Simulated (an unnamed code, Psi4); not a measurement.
# What r²SCAN cost for C2H3BF

C2H3BF (SMILES [CH]=[C+][BH2-]F) has 7 atoms, and is taken here as neutral and with spin multiplicity 2.

Neighbour distances include: B–F 1.38 Å, C–C 1.21 Å, B–C 1.53 Å, C–H 1.05 Å. Single points, computed with the unnamed code. Settings: unrestricted. Hardware for each run: 1 thread of an Arm Neoverse V1.

| Method | Basis | Energy (hartree) | Wall time | Notes |
| --- | --- | --- | --- | --- |
| r²SCAN-D4 | def2-SVP (71 functions) | −202.33818 | 2.9 s | no search from other starts |
| HF | STO-3G (23 functions) | −198.80414 | 0.54 s |  |

No ratio is drawn from the two times, since the runs differ in settings.

Another geometry was used too. Neighbour distances include: B–F 1.45 Å, C–C 1.20 Å, B–C 1.58 Å, C–H 1.06 Å. Single point with forces, run with Psi4 1.11. Settings: aug-cc-pVDZ (119 functions); unrestricted CAM-B3LYP. Result: energy −202.51573 hartree, dipole 3.24 D.

The CAM-B3LYP/aug-cc-pVDZ run was launched with `python run.py`.

Each time is the wall time of a single run on a shared host, where other jobs can slow it. The times of the unnamed code are those of a development build of December 2026. Unless noted, its times include a search for a lower state from other starts. Results belong to these settings; their convergence is not shown here.
